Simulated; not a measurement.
Timings for C5H5BO2: r²SCAN, CCSD(T) and more

C5H5BO2 (SMILES O=CC1=CC=CB1O) has 13 atoms, and is taken here as neutral and with spin multiplicity 1. A run at the CCSD(T)/def2-SVP level (137 basis functions) finished in 21 s, on 2 threads of an Intel Xeon 6975P-C (Granite Rapids). Every run below took under a minute.

Neighbour distances include: C–O 1.23 Å, B–O 1.34 Å, C–C 1.35 to 1.50 Å, B–C 1.59 Å. Single points, computed with an electronic-structure code. Each one ran with 2 threads of an Intel Xeon 6975P-C (Granite Rapids).

Method   Basis                       Energy (hartree)  Correlation energy (hartree)  Wall time  Notes
MP2      def2-TZVPP (318 functions)  −368.15121        −1.32950                      11 s       8 frozen orbitals
CCSD(T)  def2-SVP (137 functions)    −367.57189        −1.16948                      21 s       8 frozen orbitals

No cost ratio is given, since the runs differ in settings.

Another geometry was used too. Neighbour distances include: C–O 1.22 Å, B–O 1.32 Å, C–C 1.34 to 1.46 Å, B–C 1.59 to 1.60 Å. Single point, computed with an electronic-structure code. Settings: def2-SVP (137 functions); no search from other starts. r²SCAN-D4 took 1.6 s on 2 threads of an Intel Xeon 6975P-C (Granite Rapids). Result: energy −368.37146 hartree, HOMO–LUMO gap 2.28 eV.

The CCSD(T)/def2-SVP run was launched with:
    dft run input.yaml --threads 2 --pin off --max-ram 5220MiB --events-out events.jsonl --progress --plain --runs-dir runs

Each time is the wall time of a single run on a shared host, where other jobs can slow it. The program was a development build of December 2026, and later builds may differ in speed. Unless noted, its times include a search for a lower state from other starts. Results belong to these settings; their convergence is not shown here.
